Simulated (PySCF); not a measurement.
# C5H3NP2 at 3 levels of theory: results, times and hardware

C5H3NP2 (SMILES N#Cc1pcccp1) has 11 atoms, and is taken here as neutral and with spin multiplicity 1. An NMR calculation at the PBE0/pcSseg-1 level (165 basis functions) needed 16 s in PySCF, on 1 thread of an Arm Neoverse V2.

Neighbour distances: C–P 1.73 to 1.75 Å, C–N 1.15 Å, C–C 1.38 to 1.41 Å, C–H 1.08 Å. NMR calculations, run with PySCF 2.14.0 (with in-house routines). Settings: density fitting. Each one ran with 1 thread of an Arm Neoverse V2.

| Method | Basis | Mean C shielding (ppm) | Mean H shielding (ppm) | HOMO–LUMO gap (eV) | Wall time | Notes |
| --- | --- | --- | --- | --- | --- | --- |
| LDA | aug-pcSseg-1 (249 functions) | 25.8 | 21.89 | 3.22 | 15 s | continuum solvent, benzene |
| PBE0 | pcSseg-1 (165 functions) | 33.4 | 22.57 | 5.12 | 16 s | also field gradients |
| WP04 | 6-31++G** (170 functions) | 47.6 | 23.23 | 4.22 | 20 s | also field gradients and a triplet excitation |

No ratio to LDA/aug-pcSseg-1 is drawn for PBE0/pcSseg-1 or WP04/6-31++G**, since the runs differ in settings.

Each time is the wall time of a single run on a host shared with other jobs, which makes it rough. The results hold for the settings shown, and need not be converged.
